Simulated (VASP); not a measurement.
# How long does r²SCAN take for Pt2Br?

The system is a periodic cell of composition Pt2Br. A run at the r²SCAN level (6 atoms, 4×4×4 shifted k mesh) finished in 6.7 min in VASP, with 1 MPI rank on an AMD EPYC (Zen 5). Every run below took under ten minutes.

Cell: 6 atoms, space group P1, edges of 5.495, 5.250 and 5.451 Å, angles of 57.3°, 60.5° and 59.5°, 18.11 Å³ per atom. Single points with forces and stress, run with VASP 6.6.1. Settings: no spin polarisation. Each run used 1 MPI rank on an AMD EPYC (Zen 5).
- revPBE (plane waves to 500 eV with PAW (Br, Pt); 6×6×6 shifted mesh): 5.2 min; no gap, pressure 14.6 GPa, largest force 2.101 eV/Å
- r²SCAN (plane waves to 550 eV with PAW (Br, Pt); 4×4×4 shifted mesh): 6.7 min; no gap, pressure 10.6 GPa, largest force 2.030 eV/Å

No cost ratio is given, since the runs differ in settings. The forces show that the atoms are well away from equilibrium. The time of r²SCAN includes a first step with PBE, which took 1.9 min.

Each step of the r²SCAN run was launched with `mpirun -np 1 vasp_std > vasp.out`.

Each time is the wall time of a single run on a shared host, where other jobs can slow it. The results hold for the settings shown, and need not be converged.
